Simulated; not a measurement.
# Timings for C5H9FSSi: r²SCAN, CCSD(T) and more

C5H9FSSi (SMILES F[SiH2]C1=CCCCS1) has 17 atoms, and is taken here as neutral and with spin multiplicity 1. A run at the CCSD(T)/def2-SVP level (165 basis functions) took 57 s, on 4 threads of an Arm Neoverse V1. Every run below took under a minute.

Neighbour distances include: Si–F 1.63 Å, C–S 1.77 to 1.83 Å, Si–C 1.87 Å, C–C 1.35 to 1.53 Å. Single points, computed with an electronic-structure code. Each run used 4 threads of an Arm Neoverse V1.

| Method | Basis | Energy (hartree) | Correlation energy (hartree) | Wall time | Notes |
| --- | --- | --- | --- | --- | --- |
| MP2 | def2-TZVPP (396 functions) | −982.04790 | −1.37224 | 19 s | 16 frozen orbitals |
| CCSD(T) | def2-SVP (165 functions) | −981.29653 | −1.20702 | 57 s | 16 frozen orbitals |

No ratio is drawn from the two times, since the runs differ in settings.

Another geometry was used too. Neighbour distances include: Si–F 1.61 Å, C–S 1.77 to 1.82 Å, Si–C 1.88 Å, C–C 1.33 to 1.53 Å. Single point, run with an electronic-structure code. Settings: def2-SVP (165 functions); no search from other starts. r²SCAN-D4 took 2.6 s on 4 threads of an Arm Neoverse V1. Result: energy −982.87376 hartree.

The CCSD(T)/def2-SVP run was launched with `dft run input.yaml --threads 4 --pin off --max-ram 7830MiB --events-out events.jsonl --progress --plain --runs-dir runs`.

Each time is the wall time of a single run on a host shared with other jobs, which makes it rough. The times of the program are those of a development build of December 2026. Unless noted, its times include a search for a lower state from other starts. Results belong to these settings; their convergence is not shown here.
